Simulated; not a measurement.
C2HBGa: results and run times by method

C2HBGa has 5 atoms, and is taken here with a charge of +1 and with spin multiplicity 1. A run at the r²SCAN-D4/def2-SVP level (79 basis functions) took 3.6 s, on 1 thread of an Intel Xeon at 2.5 GHz (Skylake/Cascade Lake).

Neighbour distances: C–C 1.25 Å, B–C 1.40 Å, B–H 1.15 Å. No bond of normal length joins C2HB and Ga, which come within 2.48 Å. Single points, run with an electronic-structure code. Each run used 1 thread of an Intel Xeon at 2.5 GHz (Skylake/Cascade Lake).

Method     Basis                    Energy (hartree)  Wall time  Notes
r²SCAN-D4  def2-SVP (79 functions)  −2025.72496       3.6 s      no search from other starts
HF         STO-3G (34 functions)    −2000.25424       16 s

No cost ratio is given, since the runs differ in settings. A busy host probably lengthened the run of HF/STO-3G.

The r²SCAN-D4/def2-SVP run was launched with:
    dft run input.yaml --threads 1 --pin off --max-ram 2610MiB --events-out events.jsonl --progress --plain --runs-dir runs

Each time is the wall time of a single run on a host shared with other jobs, which makes it rough. The program was a development build of December 2026, and later builds may differ in speed. Unless noted, its times include a search for a lower state from other starts. The results hold for the settings shown, and need not be converged.
